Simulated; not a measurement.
# Timings for B2SiH5: r²SCAN, PBE0 and more

B2SiH5 (SMILES B[BH-]=[SiH2]) has 8 atoms, and is taken here with a charge of −1 and with spin multiplicity 1. A geometry optimisation at the PBE0-D4/def2-TZVPD level (162 basis functions) needed 17 s, on 2 threads of an Intel Xeon 6975P-C (Granite Rapids).

Neighbour distances: B–Si 1.85 Å, B–B 1.61 Å, Si–H 1.50 to 1.51 Å, B–H 1.21 to 1.23 Å. Single points, run with an electronic-structure code. Hardware for each run: 2 threads of an Intel Xeon 6975P-C (Granite Rapids).
- r²SCAN-D4 (def2-SVPD, 104 functions; no search from other starts): 0.78 s; energy −341.96397 hartree, HOMO–LUMO gap 2.28 eV
- HF (STO-3G, 24 functions): 0.08 s; energy −336.99654 hartree

No cost ratio is given, since the runs differ in settings.

Neighbour distances at the start: B–Si 1.90 Å, B–B 1.63 Å, Si–H 1.51 to 1.54 Å, B–H 1.22 to 1.24 Å. Geometry optimisation, computed with an electronic-structure code. Settings: def2-TZVPD (162 functions). PBE0-D4 took 17 s on 2 threads of an Intel Xeon 6975P-C (Granite Rapids). Result: energy −341.99527 hartree.

The PBE0-D4/def2-TZVPD run was launched with `dft run in.yaml --threads 2 --pin off --events-out ev --progress --plain --max-ram 4352MiB`.

Times are wall-clock times, each measured once on a host shared with other jobs, which makes it rough. The times of the program are those of a development build of December 2026. Unless noted, its times include a search for a lower state from other starts. The results hold for the settings shown, and need not be converged.
